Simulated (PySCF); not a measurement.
How long does PBE0 take for C7H6ClN?

C7H6ClN (SMILES [H]N=Cc1ccccc1Cl) has 15 atoms, and is taken here as neutral and with spin multiplicity 1. An NMR calculation at the PBE0/pcSseg-1 level (190 basis functions) finished in 22 s in PySCF, on 1 thread of an Arm Neoverse V2. Every run below took under a minute.

Neighbour distances include: C–Cl 1.73 Å, C–N 1.26 Å, C–C 1.38 to 1.47 Å, N–H 1.02 Å. NMR calculations, run with PySCF 2.14.0 (with in-house routines). Settings: pcSseg-1 (190 functions); density fitting. Hardware for each run: 1 thread of an Arm Neoverse V2.

Method     Mean C shielding (ppm)  Mean H shielding (ppm)  HOMO–LUMO gap (eV)  Wall time
BHandHLYP  43.7                    23.31                   7.57                20 s
PBE0       46.4                    23.05                   5.71                22 s

Each time is the wall time of a single run on a shared host, where other jobs can slow it. Results belong to these settings; their convergence is not shown here.
